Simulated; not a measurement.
# Timings for CH6GaNOSi: PBE, CCSD(T) and more

CH6GaNOSi has 11 atoms, and is taken here as neutral and with spin multiplicity 1. A run at the CCSD(T)/def2-TZVPP level (267 basis functions) finished in 4.4 min, on 4 threads of an Arm Neoverse V1. Every run below took under five minutes.

Neighbour distances include: Ga–N 1.93 Å, Si–O 1.67 Å, Si–N 1.69 Å, C–N 1.45 Å. Single points, run with an electronic-structure code. Each run used 4 threads of an Arm Neoverse V1.

| Method | Basis | Energy (hartree) | Correlation energy (hartree) | HOMO–LUMO gap (eV) | Dipole (D) | Wall time | Notes |
| --- | --- | --- | --- | --- | --- | --- | --- |
| PBE-D4 | def2-TZVPP (267 functions) | −2385.56773 | – | 3.61 | 0.92 | 3.1 s | also forces |
| r²SCAN-D4 | def2-TZVPP (267 functions) | −2386.07537 | – | 4.07 | 1.00 | 6.5 s | also forces |
| B3LYP-D4 | def2-TZVPP (267 functions) | −2386.30180 | – | 5.00 | 0.92 | 6.5 s | also forces |
| PBE0-D4 | def2-TZVPP (267 functions) | −2385.64161 | – | 5.35 | – | 4.1 s |  |
| ωB97X-V | def2-TZVPP (267 functions) | −2385.92440 | – | 9.40 | – | 11 s |  |
| B2PLYP | def2-TZVPP (267 functions) | −2385.59372 | – | – | – | 7.5 s | 17 frozen orbitals |
| MP2 | def2-QZVPP (510 functions) | −2384.34114 | −1.25610 | – | – | 32 s | 17 frozen orbitals |
| CCSD(T) | def2-TZVPP (267 functions) | −2384.04881 | −1.02144 | – | – | 4.4 min | 17 frozen orbitals |

With matching settings and hardware, r²SCAN-D4/def2-TZVPP took about 2.1 times as long as PBE-D4/def2-TZVPP, and B3LYP-D4/def2-TZVPP about 2.1 times. No ratio to PBE-D4/def2-TZVPP is drawn for the other higher levels, since the runs differ in settings.

The CCSD(T)/def2-TZVPP run was launched with `dft run in.yaml --threads 4 --pin off --events-out ev --progress --plain --max-ram 10444MiB`.

Each time is the wall time of a single run on a shared host, where other jobs can slow it. The program was a development build of December 2026, and later builds may differ in speed. Unless noted, its times include a search for a lower state from other starts. The results hold for the settings shown, and need not be converged.
